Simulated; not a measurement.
What PBE and CCSD(T) cost for TiSi3

TiSi3 has 4 atoms, and is taken here as neutral and with spin multiplicity 5, which need not be its ground state. A run at the CCSD(T)/def2-TZVPP level (190 basis functions) finished in 78 s, on 4 threads of an Arm Neoverse V2, building on an earlier run.

Neighbour distances: Ti–Si 2.53 to 2.58 Å, Si–Si 2.33 to 2.65 Å. Single points, computed with an electronic-structure code. Settings: unrestricted; no search from other starts; started from an earlier run. Each run used 4 threads of an Arm Neoverse V2.

Method      Basis                       Energy (hartree)  Correlation energy (hartree)  Wall time  Notes
PBE-D4      def2-TZVP (156 functions)   −1717.19462       –                             10 s
r²SCAN-D4   def2-TZVP (156 functions)   −1717.72526       –                             43 s
HF          def2-TZVP (156 functions)   −1715.10707       –                             9.0 s
PBE0-D4     def2-TZVP (156 functions)   −1717.27168       –                             15 s
r²SCANh-D4  def2-TZVP (156 functions)   −1717.70567       –                             33 s
ωB97X-V     def2-TZVP (156 functions)   −1717.52227       –                             49 s
PBE-QIDH    def2-TZVP (156 functions)   −1716.84640       –                             14 s       20 frozen orbitals
MP2         def2-TZVP (156 functions)   −1715.67497       −0.56787                      4.0 s      20 frozen orbitals
RPA@PBE     def2-TZVP (156 functions)   −1716.05694       −1.08375                      8.5 s      20 frozen orbitals
CCSD(T)     def2-TZVPP (190 functions)  −1715.83885       −0.72836                      78 s       20 frozen orbitals

No ratio to PBE-D4/def2-TZVP is drawn for the higher levels, because of different settings or a start from an earlier run. ⟨S²⟩ of the unrestricted determinant reaches 6.39, against 6.00 for a pure spin state. The T1 diagnostic reaches 0.069, so coupled cluster is less dependable here than usual.

The CCSD(T)/def2-TZVPP run was launched with:
    dft run in.yaml --threads 4 --pin off --events-out ev --progress --plain --max-ram 3916MiB

Times are wall-clock times, each measured once on a shared host, where other jobs can slow it. The program was a development build of December 2026, and later builds may differ in speed. Results belong to these settings; their convergence is not shown here.
